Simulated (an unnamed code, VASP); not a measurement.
# How long does HSE06 take for HgCd3Te4?

The system is a periodic cell of composition HgCd3Te4. A run at the HSE06 level (64 atoms, 1×1×1 shifted k mesh) finished in 2.3 min in the unnamed code, on one NVIDIA H100 GPU and 4 threads of an AMD EPYC 7R13 (Zen 3).

Cell: 64 atoms, space group P1, edges of 12.989 Å, angles of 90°, 34.24 Å³ per atom. Single point with forces, populations and analysis of states, computed with the unnamed code. Settings: plane waves to 420 eV with PAW; a 1×1×1 shifted k mesh; no spin polarisation; symmetry off. HSE06 took 2.3 min on one NVIDIA H100 GPU and 4 threads of an AMD EPYC 7R13 (Zen 3). Result: gap 2.18 eV, largest force 0.054 eV/Å.

The cell is the same as above. Single point with forces, stress and fields on a grid, computed with VASP 6.6.1. Settings: plane waves to 520 eV with PAW (Cd, Hg, Te); a 1×1×1 shifted k mesh; no spin polarisation; symmetry off. PBEsol result: gap 1.33 eV, pressure 0.1 GPa, largest force 0.071 eV/Å.

The HSE06 run was launched with `dft run in.yaml --threads 4 --pin off --max-ram 38950MiB --runs-dir r --events-out ev --progress --plain --backend cuda --devices 0, --max-vram 37GiB`.

Each time is the wall time of a single run on a shared host, where other jobs can slow it. Other jobs may have used the GPU too. The times of the unnamed code are those of a development build of December 2026. Gaps are read on the k mesh, which can miss the band edges. The results hold for the settings shown, and need not be converged.
